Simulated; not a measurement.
# Timings for CH7FGe: PBE and B3LYP

CH7FGe has 10 atoms, and is taken here as neutral and with spin multiplicity 1. A geometry optimisation at the B3LYP/def2-SVP level (95 basis functions) finished in 43 s, on 2 threads of an Arm Neoverse V2.

Neighbour distances at the start: Ge–F 1.72 Å, Ge–H 1.53 to 1.54 Å, C–H 1.10 Å. No bond of normal length joins GeH3F and CH4, which come within 2.12 Å. Geometry optimisation, computed with an electronic-structure code. Settings: def2-SVP (95 functions). B3LYP took 43 s on 2 threads of an Arm Neoverse V2. Result: energy −2218.86289 hartree, dipole 2.41 D.

Neighbour distances at the start: Ge–F 1.72 Å, Ge–H 1.55 to 1.56 Å, C–H 1.11 Å. No bond of normal length joins GeH3F and CH4, which come within 2.12 Å. Geometry optimisation, computed with an electronic-structure code. Settings: def2-SVP (95 functions). PBE took 27 s on 2 threads of an Arm Neoverse V2. Result: energy −2218.32170 hartree, dipole 2.26 D.

The B3LYP run was launched with `dft run input.yaml --threads 2 --pin off --max-ram 3072MiB --backend cpu --events-out ev --progress --plain --runs-dir out`.

Times are wall-clock times, each measured once on a host shared with other jobs, which makes it rough. The times of the program are those of a development build of December 2026. Unless noted, its times include a search for a lower state from other starts. The results hold for the settings shown, and need not be converged.
